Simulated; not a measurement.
What HF and r²SCAN cost for CH7BGaGeLi

CH7BGaGeLi has 12 atoms, and is taken here as neutral and with spin multiplicity 1. A run at the r²SCAN-D4/def2-SVP level (136 basis functions) finished in 9.3 s, on 2 threads of an AMD EPYC (Zen 3).

Neighbour distances include: Ga–Ge 2.95 Å, Ga–C 2.31 Å, Li–Ge 2.78 Å, B–C 1.48 Å. Single points, run with an electronic-structure code. Each one ran with 2 threads of an AMD EPYC (Zen 3).

Method     Basis                     Energy (hartree)  Wall time  Notes
r²SCAN-D4  def2-SVP (136 functions)  −4075.87532       9.3 s      no search from other starts
HF         STO-3G (58 functions)     −4025.63648       15 s

No ratio is drawn from the two times, since the runs differ in settings.

The r²SCAN-D4/def2-SVP run was launched with:
    dft run input.yaml --threads 2 --pin off --max-ram 4350MiB --events-out events.jsonl --progress --plain --runs-dir runs

Each time is the wall time of a single run on a shared host, where other jobs can slow it. The program was a development build of December 2026, and later builds may differ in speed. Unless noted, its times include a search for a lower state from other starts. Results belong to these settings; their convergence is not shown here.
